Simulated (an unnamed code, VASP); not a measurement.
# What PBE and r²SCAN cost for SiO2

The system is a periodic cell of composition SiO2. A run at the r²SCAN level (48 atoms, 3×3×3 k mesh) took 2.8 min in the unnamed code, on 1 thread of an Arm Neoverse V1.

Cell: 48 atoms, space group P4_2/nbc, edges of 8.986, 8.986 and 8.071 Å, angles of 90°, 13.58 Å³ per atom. Single points with forces, stress, populations and field gradients, run with the unnamed code. Settings: a 3×3×3 k mesh; no spin polarisation. Hardware for each run: 1 thread of an Arm Neoverse V1.

| Method | Basis | Gap (eV) | Pressure (GPa) | Largest force (eV/Å) | Wall time |
| --- | --- | --- | --- | --- | --- |
| PBE | PAW, 420 eV | 5.85 | 5.0 | 0.351 | 1.7 min |
| r²SCAN | PAW, 500 eV | 6.49 | 0.1 | 0.072 | 2.8 min |

No ratio is drawn from the two times, since the runs differ in settings.

The cell is the same as above. Single point with forces, stress and field gradients, computed with VASP 6.6.1. Settings: plane waves to 520 eV with PAW (O, Si); a 3×3×3 k mesh; no spin polarisation. r²SCAN result: gap 6.48 eV, pressure 0.3 GPa, largest force 0.013 eV/Å.

The r²SCAN (unnamed code) run was launched with `dft run input.yaml --threads 1 --pin off --max-ram 2560MiB --backend cpu --events-out ev --progress --plain --runs-dir out`.

Each time is the wall time of a single run on a host shared with other jobs, which makes it rough. The unnamed code was a development build of December 2026, and later builds may differ in speed. Gaps are read on the k mesh, which can miss the band edges. Results belong to these settings; their convergence is not shown here.
